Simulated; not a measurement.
C2H6GaO at 11 levels of theory: results, times and hardware

C2H6GaO (SMILES [CH2][Ga]([CH3])[OH]) has 10 atoms, and is taken here as neutral and with spin multiplicity 2. A run at the CCSD(T)/def2-SVP level (104 basis functions) took 15 s, on 4 threads of an Intel Xeon Platinum 8259CL (Cascade Lake). Every run below took under a minute.

Neighbour distances: Ga–O 1.80 Å, Ga–C 1.94 to 1.95 Å, O–H 0.96 Å, C–H 1.09 Å. Single points, computed with an electronic-structure code. Settings: unrestricted. Each run used 4 threads of an Intel Xeon Platinum 8259CL (Cascade Lake).

Method        Basis                       Energy (hartree)  Correlation energy (hartree)  Dipole (D)  Wall time  Notes
BLYP-D4       def2-TZVPP (225 functions)  −2079.96831       –                             –           2.8 s
revPBE-D4     def2-TZVPP (225 functions)  −2079.77174       –                             –           2.7 s
B97M-V        def2-TZVPP (225 functions)  −2079.55069       –                             –           10 s
r²SCAN-D4     def2-TZVPP (225 functions)  −2079.85207       –                             1.75        5.5 s      also forces
CAM-B3LYP-D4  def2-TZVPP (225 functions)  −2079.99775       –                             –           5.5 s
HSE06-D4      def2-TZVPP (225 functions)  −2079.50556       –                             –           4.8 s
PBE0-D4       def2-TZVPP (225 functions)  −2079.51500       –                             –           4.1 s
PBE-QIDH      def2-TZVPP (225 functions)  −2079.15358       –                             –           7.0 s      12 frozen orbitals
MP2           def2-TZVPP (225 functions)  −2078.19733       −0.79553                      –           4.0 s      12 frozen orbitals
RPA@PBE       def2-TZVPP (225 functions)  −2078.62507       −1.28486                      –           8.5 s      12 frozen orbitals
CCSD(T)       def2-SVP (104 functions)    −2077.67831       −0.71195                      –           15 s       12 frozen orbitals

No ratio to BLYP-D4/def2-TZVPP is drawn for the higher levels, because of different settings or searches for a lower state.

The CCSD(T)/def2-SVP run was launched with:
    dft run in.yaml --threads 4 --pin off --events-out ev --progress --plain --max-ram 10444MiB

Times are wall-clock times, each measured once on a host shared with other jobs, which makes it rough. The times of the program are those of a development build of December 2026. Unless noted, its times include a search for a lower state from other starts. Results belong to these settings; their convergence is not shown here.
